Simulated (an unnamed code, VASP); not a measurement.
# How long does r²SCAN take for Au12?

The system is an interface cell of composition Au12. A relaxation of the atoms and part of the cell at the r²SCAN+rVV10 level (12 atoms, 24×24×4 k mesh) finished in 3.1 min in the unnamed code, on 8 threads of an Intel Xeon 6975P-C (Granite Rapids).

Starting cell: 12 atoms, edges of 2.899, 2.899 and 28.406 Å, angles of 90°, 90° and 120°. Relaxation of the atoms and part of the cell, run with the unnamed code. Further output: fields on a grid. Settings: plane waves to 500 eV with PAW (an earlier set); a 24×24×4 k mesh; no spin polarisation. r²SCAN+rVV10 took 3.1 min on 8 threads of an Intel Xeon 6975P-C (Granite Rapids). Result: no gap.

Another structure of this composition: 12 atoms, edges of 2.940, 2.940 and 28.981 Å, angles of 90°, 90° and 120°. Single point with forces and stress, computed with VASP 6.6.1. Settings: plane waves to 520 eV with PAW (Au); a 15×15×2 k mesh; no spin polarisation; PBE. Result: no gap.

The r²SCAN+rVV10 run was launched with `dft run input.yaml --threads 8 --pin off --max-ram 22528MiB --backend cpu --events-out ev --progress --plain --runs-dir out`.

Each time is the wall time of a single run on a host shared with other jobs, which makes it rough. The times of the unnamed code are those of a development build of December 2026. Results belong to these settings; their convergence is not shown here.
